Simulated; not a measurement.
# The cost of calculations on CsAl

The system is a crystal of composition CsAl. A run at the r²SCAN level (4 atoms, 4×4×4 k mesh) finished in 6.9 s, on 1 thread of an Arm Neoverse V2. Every run below took under ten seconds.

Starting cell: 2 atoms, space group P4/mmm, edges of 3.642, 3.642 and 4.773 Å, angles of 90°, 31.66 Å³ per atom. Relaxation of cell and atoms, run with an electronic-structure code. Settings: plane waves to 420 eV with PAW; a 6×6×4 k mesh; no spin polarisation. PBE took 6.9 s on 1 thread of an Arm Neoverse V2. Result: relaxed volume 40.46 Å³/atom, no gap.

Another cell: 4 atoms, space group P4/mmm, edges of 5.196, 5.196 and 4.983 Å, angles of 90°, 33.63 Å³ per atom. Single point with forces and stress, computed with an electronic-structure code. Settings: plane waves to 500 eV with PAW; a 4×4×4 k mesh; no spin polarisation. r²SCAN took 6.9 s on 1 thread of an Arm Neoverse V2. Result: no gap, pressure 3.8 GPa.

The r²SCAN run was launched with `dft run input.yaml --threads 1 --pin off --max-ram 2560MiB --backend cpu --events-out ev --progress --plain --runs-dir out`.

Times are wall-clock times, each measured once on a host shared with other jobs, which makes it rough. The program was a development build of December 2026, and later builds may differ in speed. The results hold for the settings shown, and need not be converged.
